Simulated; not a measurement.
# The cost of calculations on AlH2OCl

AlH2OCl has 5 atoms, and is taken here as neutral and with spin multiplicity 1. A geometry optimisation at the PBE0/def2-SVP level (60 basis functions) finished in 24 s, on 1 thread of an Arm Neoverse V1. Every run below took under a minute.

Neighbour distances at the start: Al–Cl 2.15 Å, O–H 0.97 to 0.98 Å. No bond of normal length joins AlCl and H2O, which come within 2.77 Å. Geometry optimisation, computed with an electronic-structure code. Settings: def2-SVP (60 functions). PBE0 took 24 s on 1 thread of an Arm Neoverse V1. Result: energy −778.49224 hartree, dipole 4.62 D.

Neighbour distances at the start: Al–Cl 2.15 Å, O–H 0.95 Å. No bond of normal length joins AlCl and H2O, which come within 2.83 Å. Geometry optimisation, computed with an electronic-structure code. Settings: def2-SVP (60 functions). HF took 11 s on 1 thread of an Intel Xeon Platinum 8488C (Sapphire Rapids). Result: energy −777.23177 hartree, dipole 5.16 D.

The PBE0 run was launched with `dft run input.yaml --threads 1 --pin off --max-ram 2048MiB --backend cpu --events-out ev --progress --plain --runs-dir out`.

Each time is the wall time of a single run on a shared host, where other jobs can slow it. The program was a development build of December 2026, and later builds may differ in speed. Unless noted, its times include a search for a lower state from other starts. Results belong to these settings; their convergence is not shown here.
